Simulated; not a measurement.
# Sb3S5: results and run times by method

The system is a crystal of composition Sb3S5. A run at the r²SCAN level (8 atoms, 12×12×2 k mesh) needed 88 s, on 1 thread of an Intel Xeon at 2.5 GHz (Skylake/Cascade Lake).

Cell: 8 atoms, space group P-3m1, edges of 3.862, 3.862 and 17.153 Å, angles of 90°, 90° and 120°, 27.70 Å³ per atom. Single points with forces and stress, computed with an electronic-structure code. Settings: no spin polarisation. Each one ran with 1 thread of an Intel Xeon at 2.5 GHz (Skylake/Cascade Lake).

| Method | Basis | k mesh | Gap (eV) | Pressure (GPa) | Largest force (eV/Å) | Wall time |
| --- | --- | --- | --- | --- | --- | --- |
| PBE | PAW, 420 eV | 6×6×2 | none | 0.0 | 0.059 | 21 s |
| r²SCAN | PAW, 500 eV | 12×12×2 | none | −1.3 | 0.150 | 88 s |

No cost ratio is given, since the runs differ in settings.

The r²SCAN run was launched with `dft run input.yaml --threads 1 --pin off --max-ram 2560MiB --backend cpu --events-out ev --progress --plain --runs-dir out`.

Each time is the wall time of a single run on a host shared with other jobs, which makes it rough. The program was a development build of December 2026, and later builds may differ in speed. The results hold for the settings shown, and need not be converged.
